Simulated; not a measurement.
# Timings for SnSi2S: HF and r²SCAN

SnSi2S (SMILES [Si]1=[S]2[Si+]=[Sn]12) has 4 atoms, and is taken here with a charge of +1 and with spin multiplicity 2. A run at the r²SCAN-D4/def2-SVP level (80 basis functions) finished in 9.9 s, on 1 thread of an Arm Neoverse V2. Every run below took under a minute.

Neighbour distances: Sn–S 2.69 Å, Sn–Si 2.67 Å, Si–S 2.30 Å. Single points, computed with an electronic-structure code. Settings: unrestricted. Each run used 1 thread of an Arm Neoverse V2.

| Method | Basis | Energy (hartree) | Wall time | Notes |
| --- | --- | --- | --- | --- |
| r²SCAN-D4 | def2-SVP (80 functions) | −1190.89654 | 9.9 s | no search from other starts; core potential |
| HF | STO-3G (54 functions) | −6927.49707 | 7.5 s |  |

No ratio is drawn from the two times, since the runs differ in settings. ⟨S²⟩ of the unrestricted determinant reaches 0.97, against 0.75 for a pure spin state.

The r²SCAN-D4/def2-SVP run was launched with `dft run input.yaml --threads 1 --pin off --max-ram 2610MiB --events-out events.jsonl --progress --plain --runs-dir runs`.

Times are wall-clock times, each measured once on a shared host, where other jobs can slow it. The times of the program are those of a development build of December 2026. Unless noted, its times include a search for a lower state from other starts. Results belong to these settings; their convergence is not shown here.
